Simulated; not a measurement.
# HS2OI: results and run times by method

HS2OI (SMILES O=[SH]SI) has 5 atoms, and is taken here as neutral and with spin multiplicity 1. A run at the r²SCAN-D4/def2-SVP level (81 basis functions) took 0.90 s, on 2 threads of an AMD EPYC 9R14 (Zen 4). Every run below took under ten seconds.

Neighbour distances: S–I 2.36 Å, S–S 2.14 Å, S–O 1.44 Å, S–H 1.43 Å. Single points, computed with an electronic-structure code. Each one ran with 2 threads of an AMD EPYC 9R14 (Zen 4).
- r²SCAN-D4 (def2-SVP, 81 functions; no search from other starts; core potential): 0.90 s; energy −1169.56656 hartree
- HF (STO-3G, 51 functions): 0.32 s; energy −7711.27620 hartree

No cost ratio is given, since the runs differ in settings.

The r²SCAN-D4/def2-SVP run was launched with `dft run input.yaml --threads 2 --pin off --max-ram 4350MiB --events-out events.jsonl --progress --plain --runs-dir runs`.

Each time is the wall time of a single run on a host shared with other jobs, which makes it rough. The program was a development build of December 2026, and later builds may differ in speed. Unless noted, its times include a search for a lower state from other starts. The results hold for the settings shown, and need not be converged.
